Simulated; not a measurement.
MnFe: results and run times by method

The system is a crystal of composition MnFe. A run at the r²SCAN level (2 atoms, 8×8×6 k mesh) finished in 2.3 min, on 1 thread of an Arm Neoverse V1. Every run below took under five minutes.

Cell: 2 atoms, space group P4/mmm, edges of 2.460, 2.460 and 3.481 Å, angles of 90°, 10.53 Å³ per atom. Single points with forces, stress and populations, run with an electronic-structure code. Settings: spin-polarised.

Method  Basis        k mesh    Gap (eV)  Pressure (GPa)  Net moment (μB)  Wall time  Hardware                   Notes
PBE     PAW, 420 eV  16×16×12  none      7.4             0.00             70 s       1 thread, Arm Neoverse V2  also analysis of states
r²SCAN  PAW, 500 eV  8×8×6     none      16.0            0.17             2.3 min    1 thread, Arm Neoverse V1

No cost ratio is given, since the runs differ in hardware and settings.

The starting cell is the same as above. Relaxation of cell and atoms, computed with an electronic-structure code. Further output: populations. Settings: plane waves to 500 eV with PAW; an 8×8×6 k mesh; spin-polarised. r²SCAN took 71 s on 1 thread of an Arm Neoverse V1. Result: relaxed volume 11.66 Å³/atom, no gap, net moment 0.08 μB.

The r²SCAN (single point) run was launched with:
    dft run input.yaml --threads 1 --pin off --max-ram 2560MiB --backend cpu --events-out ev --progress --plain --runs-dir out

Times are wall-clock times, each measured once on a shared host, where other jobs can slow it. The times of the program are those of a development build of December 2026. With spin, its times can include a search for a lower state. Some runs may not have reached the lowest state. The results hold for the settings shown, and need not be converged.
